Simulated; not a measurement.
# How long does B3LYP take for C2H4MgS?

C2H4MgS has 8 atoms, and is taken here as neutral and with spin multiplicity 1. A geometry optimisation at the B3LYP-D4/def2-SVP level (84 basis functions) took 28 s, on 1 thread of an Intel Xeon Platinum 8175M (Skylake). Every run below took under five minutes.

Neighbour distances at the start: Mg–S 2.66 Å, C–S 1.82 Å, Mg–C 2.16 Å, C–H 1.11 Å. Geometry optimisations, run with an electronic-structure code. Settings: def2-TZVP (155 functions).

| Method | Energy (hartree) | Dipole (D) | Wall time | Hardware |
| --- | --- | --- | --- | --- |
| r²SCAN-D4 | −676.78186 | 3.78 | 3.8 min | 1 thread, Intel Xeon at 2.5 GHz (Skylake/Cascade Lake) |
| HF | −675.17532 | 6.09 | 86 s | 1 thread, Arm Neoverse N1 |

No ratio is drawn from the two times, since the runs differ in hardware.

Neighbour distances at the start: Mg–S 2.74 Å, C–S 1.77 Å, Mg–C 2.19 Å, C–H 1.09 to 1.10 Å. Geometry optimisation, run with an electronic-structure code. Settings: def2-SVP (84 functions). B3LYP-D4 took 28 s on 1 thread of an Intel Xeon Platinum 8175M (Skylake). Result: energy −676.62729 hartree, dipole 3.80 D.

The B3LYP-D4/def2-SVP run was launched with `dft run input.yaml --threads 1 --pin off --max-ram 2048MiB --backend cpu --events-out ev --progress --plain --runs-dir out`.

Times are wall-clock times, each measured once on a shared host, where other jobs can slow it. The program was a development build of December 2026, and later builds may differ in speed. Unless noted, its times include a search for a lower state from other starts. Results belong to these settings; their convergence is not shown here.
